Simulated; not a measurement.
# Timings for CH6FPSeSi: PBE and PBE0

CH6FPSeSi (SMILES FC[SiH2][Se]P) has 11 atoms, and is taken here as neutral and with spin multiplicity 1. A geometry optimisation at the PBE0-D4/def2-SVP level (126 basis functions) needed 83 s, on 2 threads of an Arm Neoverse V1. Every run below took under five minutes.

Neighbour distances at the start include: P–Se 2.25 Å, Si–Se 2.35 Å, Si–C 1.88 Å, C–F 1.31 Å. Geometry optimisations, run with an electronic-structure code. Settings: def2-SVP (126 functions).
- PBE-D4: 24 s on 2 threads of an Intel Xeon 6975P-C (Granite Rapids); energy −3172.55981 hartree, dipole 1.73 D
- PBE0-D4: 83 s on 2 threads of an Arm Neoverse V1; energy −3172.70445 hartree, dipole 1.81 D

No ratio is drawn from the two times, since the runs differ in hardware.

The PBE0-D4 run was launched with `dft run input.yaml --threads 2 --pin off --max-ram 3072MiB --backend cpu --events-out ev --progress --plain --runs-dir out`.

Each time is the wall time of a single run on a shared host, where other jobs can slow it. The times of the program are those of a development build of December 2026. Unless noted, its times include a search for a lower state from other starts. Results belong to these settings; their convergence is not shown here.
